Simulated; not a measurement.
How long does r²SCAN take for Co2C?

The system is a crystal of composition Co2C. A run at the r²SCAN level (6 atoms, 6×6×4 k mesh) took 42 s, on 2 threads of an AMD EPYC (Zen 3).

Starting cell: 6 atoms, space group P6_3/mmc, edges of 3.109, 3.109 and 6.425 Å, angles of 90°, 90° and 120°, 8.96 Å³ per atom. Relaxation of cell and atoms, run with an electronic-structure code. Settings: plane waves to 420 eV with PAW; a 12×12×6 k mesh; no spin polarisation. PBEsol took 26 s on 2 threads of an Arm Neoverse V2. Result: relaxed volume 8.97 Å³/atom, no gap.

Another cell: 6 atoms, space group P6_3/mmc, edges of 3.715, 3.715 and 4.529 Å, angles of 90°, 90° and 120°, 9.02 Å³ per atom. Single point with forces, stress and populations, computed with an electronic-structure code. Settings: plane waves to 500 eV with PAW; a 6×6×4 k mesh; spin-polarised. r²SCAN took 42 s on 2 threads of an AMD EPYC (Zen 3). Result: no gap, pressure −5.9 GPa, net moment 6.47 μB.

The r²SCAN run was launched with:
    dft run input.yaml --threads 2 --pin off --max-ram 5120MiB --backend cpu --events-out ev --progress --plain --runs-dir out

Times are wall-clock times, each measured once on a shared host, where other jobs can slow it. The program was a development build of December 2026, and later builds may differ in speed. Some runs may not have reached the lowest state. Results belong to these settings; their convergence is not shown here.
